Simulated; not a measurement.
Timings for BSF: PBE, CCSD(T) and more

BSF has 3 atoms, and is taken here with a charge of +1 and with spin multiplicity 2. A run at the CCSD(T)/def2-QZVPP level (177 basis functions) finished in 71 s, on 2 threads of an AMD EPYC (Zen 3). Every run below took under five minutes.

Neighbour distances: B–S 1.71 Å, B–F 1.23 Å. Single points, computed with an electronic-structure code. Settings: unrestricted. Hardware for each run: 2 threads of an AMD EPYC (Zen 3).

Method     Basis                       Energy (hartree)  Correlation energy (hartree)  Wall time  Notes
LDA        def2-TZVPP                  −520.33873        –                             5.8 s
PBE-D4     def2-TZVPP                  −522.32464        –                             7.8 s
r²SCAN-D4  def2-TZVPP                  −522.54278        –                             13 s
B3LYP-D4   def2-TZVPP                  −522.64875        –                             5.7 s
PBE0-D4    def2-SVP (46 functions)     −522.06888        –                             3.5 s
ωB97M-V    def2-TZVPP                  −522.57717        –                             13 s
B2PLYP     def2-TZVPP                  −522.42830        –                             8.1 s      7 frozen orbitals
CCSD(T)    def2-TZVPP                  −521.93881        −0.49201                      18 s       7 frozen orbitals
CCSD(T)    def2-QZVPP (177 functions)  −521.99454        −0.53080                      71 s       7 frozen orbitals

No ratio to PBE-D4/def2-TZVPP is drawn for the higher levels, because of different settings or searches for a lower state.

The CCSD(T)/def2-QZVPP run was launched with:
    dft run input.yaml --threads 2 --pin off --max-ram 5120MiB --backend cpu --events-out ev --progress --plain --runs-dir out

Each time is the wall time of a single run on a shared host, where other jobs can slow it. The times of the program are those of a development build of December 2026. Unless noted, its times include a search for a lower state from other starts. The results hold for the settings shown, and need not be converged.
